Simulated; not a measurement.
C2H5FOSe at 8 levels of theory: results, times and hardware

C2H5FOSe (SMILES CC(O)(F)[SeH]) has 10 atoms, and is taken here as neutral and with spin multiplicity 1. A run at the CCSD(T)/def2-TZVPP level (242 basis functions) finished in 3.7 min, on 4 threads of an Arm Neoverse V2. Every run below took under five minutes.

Neighbour distances include: C–Se 2.00 Å, C–F 1.38 Å, C–O 1.37 Å, C–C 1.50 Å. Single points, computed with an electronic-structure code. Each one ran with 4 threads of an Arm Neoverse V2.

Method     Basis                       Energy (hartree)  Correlation energy (hartree)  HOMO–LUMO gap (eV)  Dipole (D)  Wall time  Notes
PBE-D4     def2-TZVPP (242 functions)  −2655.32232       –                             4.50                0.35        2.4 s      also forces
r²SCAN-D4  def2-TZVPP (242 functions)  −2655.82071       –                             5.02                0.40        4.9 s      also forces
B3LYP-D4   def2-TZVPP (242 functions)  −2656.00331       –                             6.11                0.40        4.3 s      also forces
PBE0-D4    def2-TZVPP (242 functions)  −2655.40616       –                             6.62                –           2.9 s
ωB97X-V    def2-TZVPP (242 functions)  −2655.65206       –                             11.09               –           7.5 s
B2PLYP     def2-TZVPP (242 functions)  −2655.39874       –                             –                   –           5.0 s      13 frozen orbitals
MP2        def2-QZVPP (467 functions)  −2654.43323       −1.47827                      –                   –           24 s       13 frozen orbitals
CCSD(T)    def2-TZVPP (242 functions)  −2654.07173       −1.17543                      –                   –           3.7 min    13 frozen orbitals

With matching settings and hardware, r²SCAN-D4/def2-TZVPP took about 2.1 times as long as PBE-D4/def2-TZVPP, and B3LYP-D4/def2-TZVPP about 1.8 times. No ratio to PBE-D4/def2-TZVPP is drawn for the other higher levels, since the runs differ in settings.

The CCSD(T)/def2-TZVPP run was launched with:
    dft run in.yaml --threads 4 --pin off --events-out ev --progress --plain --max-ram 10444MiB

Times are wall-clock times, each measured once on a shared host, where other jobs can slow it. The times of the program are those of a development build of December 2026. Unless noted, its times include a search for a lower state from other starts. Results belong to these settings; their convergence is not shown here.
